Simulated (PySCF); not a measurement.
# What OPBE and PBE0 cost for C4H5NS

C4H5NS (SMILES N#CC1CCS1) has 11 atoms, and is taken here as neutral and with spin multiplicity 1. A TDDFT calculation at the PBE0/def2-SVPD level (167 basis functions) needed 20 s in PySCF, on 1 thread of an Arm Neoverse V1. Every run below took under a minute.

Neighbour distances: C–S 1.83 to 1.86 Å, C–N 1.14 Å, C–C 1.43 to 1.54 Å, C–H 1.09 Å. TDDFT calculations with polarisability, run with PySCF 2.14.0 (with in-house routines). Settings: density fitting. Each one ran with 1 thread of an Arm Neoverse V1.

| Method | Basis | Lowest singlet excitation (eV) | HOMO–LUMO gap (eV) | Wall time | Notes |
| --- | --- | --- | --- | --- | --- |
| OPBE | aug-cc-pVDZ (187 functions) | 4.16 | 3.96 | 17 s | 3 singlets and 5 triplets; Tamm–Dancoff |
| PBE0 | def2-SVPD (167 functions) | 4.36 | 6.08 | 20 s | 6 singlets and 2 triplets; also fields on a grid |

No cost ratio is given, since the runs differ in settings.

Times are wall-clock times, each measured once on a host shared with other jobs, which makes it rough. The results hold for the settings shown, and need not be converged.
